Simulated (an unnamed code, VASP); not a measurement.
# The cost of calculations on TaSi2

The system is a crystal of composition TaSi2. A run at the HSE06 level (9 atoms, 4×4×4 k mesh) needed 25 s in the unnamed code, on one NVIDIA H100 GPU and 2 threads of an AMD EPYC 7R13 (Zen 3).

Cell: 9 atoms, space group P6_422, edges of 4.784, 4.784 and 6.570 Å, angles of 90°, 90° and 120°, 14.47 Å³ per atom. Single points with forces and stress, computed with the unnamed code. Settings: no spin polarisation.
- PBE (plane waves to 420 eV with PAW; 5×5×3 mesh; also bands on a path, fields on a grid and band characters): 16 s on 4 threads of an Arm Neoverse V2; no gap, pressure 2.6 GPa, largest force 0.014 eV/Å
- r²SCAN (plane waves to 500 eV with PAW; 6×6×4 mesh): 48 s on 2 threads of an AMD EPYC (Zen 3); no gap, pressure −0.8 GPa, largest force 0.040 eV/Å
- HSE06 (plane waves to 420 eV with PAW; 4×4×4 mesh): 25 s on one NVIDIA H100 GPU and 2 threads of an AMD EPYC 7R13 (Zen 3); no gap, pressure −1.3 GPa, largest force 0.061 eV/Å
- PBE0 (plane waves to 420 eV with PAW; 4×4×4 mesh): 28 s on one NVIDIA H100 GPU and 2 threads of an AMD EPYC 7R13 (Zen 3); no gap, pressure −1.6 GPa, largest force 0.082 eV/Å

No ratio to PBE is drawn for r²SCAN, HSE06 or PBE0, since the runs differ in hardware and settings.

Starting cell: 9 atoms, space group P6_422, edges of 4.784, 4.784 and 6.553 Å, angles of 90°, 90° and 120°, 14.43 Å³ per atom. Relaxations of cell and atoms, run with VASP 6.6.1. Settings: a 9×9×6 k mesh; no spin polarisation.
- PBEsol (plane waves to 500 eV with PAW (Si, Ta_pv)): relaxed volume 14.32 Å³/atom, no gap
- r²SCAN (plane waves to 600 eV with PAW (Si, Ta_pv)): relaxed volume 14.43 Å³/atom, no gap

Each step of the r²SCAN (VASP) run was launched with `mpirun -np 1 vasp_std > vasp.out`.

Each time is the wall time of a single run on a host shared with other jobs, which makes it rough. Other jobs may have used the GPU too. The unnamed code was a development build of December 2026, and later builds may differ in speed. The results hold for the settings shown, and need not be converged.
